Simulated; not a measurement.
# Timings for C3H6BN: r²SCAN, CCSD(T) and more

C3H6BN (SMILES BC#CCN) has 11 atoms, and is taken here as neutral and with spin multiplicity 1. A run at the CCSD(T)/def2-SVP level (100 basis functions) took 4.5 s, on 2 threads of an Intel Xeon 6975P-C (Granite Rapids).

Neighbour distances include: C–N 1.45 Å, C–C 1.23 to 1.46 Å, B–C 1.50 Å, N–H 1.02 Å. Single points, computed with an electronic-structure code. Each one ran with 2 threads of an Intel Xeon 6975P-C (Granite Rapids).

| Method | Basis | Energy (hartree) | Correlation energy (hartree) | Wall time | Notes |
| --- | --- | --- | --- | --- | --- |
| MP2 | def2-TZVPP (239 functions) | −197.01276 | −0.78052 | 3.0 s | 5 frozen orbitals |
| CCSD(T) | def2-SVP (100 functions) | −196.71975 | −0.70939 | 4.5 s | 5 frozen orbitals |

No cost ratio is given, since the runs differ in settings.

Another geometry was used too. Neighbour distances include: C–N 1.46 Å, C–C 1.21 to 1.45 Å, B–C 1.49 Å, N–H 1.01 to 1.02 Å. Single point, run with an electronic-structure code. Settings: def2-SVP (100 functions); no search from other starts. r²SCAN-D4 took 0.76 s on 2 threads of an Intel Xeon 6975P-C (Granite Rapids). Result: energy −197.17108 hartree, HOMO–LUMO gap 3.22 eV.

The CCSD(T)/def2-SVP run was launched with `dft run input.yaml --threads 2 --pin off --max-ram 5220MiB --events-out events.jsonl --progress --plain --runs-dir runs`.

Times are wall-clock times, each measured once on a host shared with other jobs, which makes it rough. The program was a development build of December 2026, and later builds may differ in speed. Unless noted, its times include a search for a lower state from other starts. Results belong to these settings; their convergence is not shown here.
